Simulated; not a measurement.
# How long does CCSD(T) take for C6H7BO?

C6H7BO (SMILES C=CC1=CC=CB1O) has 15 atoms, and is taken here as neutral and with spin multiplicity 1. A run at the CCSD(T)/def2-SVP level (147 basis functions) took 90 s, on 2 threads of an Intel Xeon at 2.5 GHz (Skylake/Cascade Lake). Every run below took under five minutes.

Neighbour distances include: B–O 1.35 Å, C–C 1.35 to 1.49 Å, B–C 1.58 to 1.61 Å, O–H 0.97 Å. Single points, run with an electronic-structure code. Each run used 2 threads of an Intel Xeon at 2.5 GHz (Skylake/Cascade Lake).

| Method | Basis | Energy (hartree) | Correlation energy (hartree) | Wall time | Notes |
| --- | --- | --- | --- | --- | --- |
| MP2 | def2-TZVPP (346 functions) | −332.22782 | −1.27439 | 45 s | 8 frozen orbitals |
| CCSD(T) | def2-SVP (147 functions) | −331.72928 | −1.14586 | 90 s | 8 frozen orbitals |

No cost ratio is given, since the runs differ in settings.

Another geometry was used too. Neighbour distances include: B–O 1.33 Å, C–C 1.33 to 1.46 Å, B–C 1.58 to 1.61 Å, O–H 0.96 Å. Single point, run with an electronic-structure code. Settings: def2-SVP (147 functions); no search from other starts. r²SCAN-D4 took 6.0 s on 2 threads of an Intel Xeon at 2.5 GHz (Skylake/Cascade Lake). Result: energy −332.47689 hartree, HOMO–LUMO gap 2.17 eV.

The CCSD(T)/def2-SVP run was launched with `dft run input.yaml --threads 2 --pin off --max-ram 5220MiB --events-out events.jsonl --progress --plain --runs-dir runs`.

Times are wall-clock times, each measured once on a host shared with other jobs, which makes it rough. The times of the program are those of a development build of December 2026. Unless noted, its times include a search for a lower state from other starts. Results belong to these settings; their convergence is not shown here.
